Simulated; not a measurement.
# What HF and r²SCAN cost for CH4FMgNO

CH4FMgNO has 9 atoms, and is taken here as neutral and with spin multiplicity 1. A run at the r²SCAN-D4/def2-SVP level (94 basis functions) needed 2.0 s, on 2 threads of an Arm Neoverse V1. Every run below took under ten seconds.

Neighbour distances include: Mg–F 1.71 Å, Mg–N 2.08 Å, C–O 1.30 Å, C–N 1.26 Å. Single points, run with an electronic-structure code. Hardware for each run: 2 threads of an Arm Neoverse V1.

| Method | Basis | Energy (hartree) | Wall time | Notes |
| --- | --- | --- | --- | --- |
| r²SCAN-D4 | def2-SVP (94 functions) | −470.02369 | 2.0 s | no search from other starts |
| HF | STO-3G (33 functions) | −462.43059 | 0.14 s |  |

No cost ratio is given, since the runs differ in settings.

The r²SCAN-D4/def2-SVP run was launched with `dft run input.yaml --threads 2 --pin off --max-ram 4350MiB --events-out events.jsonl --progress --plain --runs-dir runs`.

Each time is the wall time of a single run on a host shared with other jobs, which makes it rough. The times of the program are those of a development build of December 2026. Unless noted, its times include a search for a lower state from other starts. The results hold for the settings shown, and need not be converged.
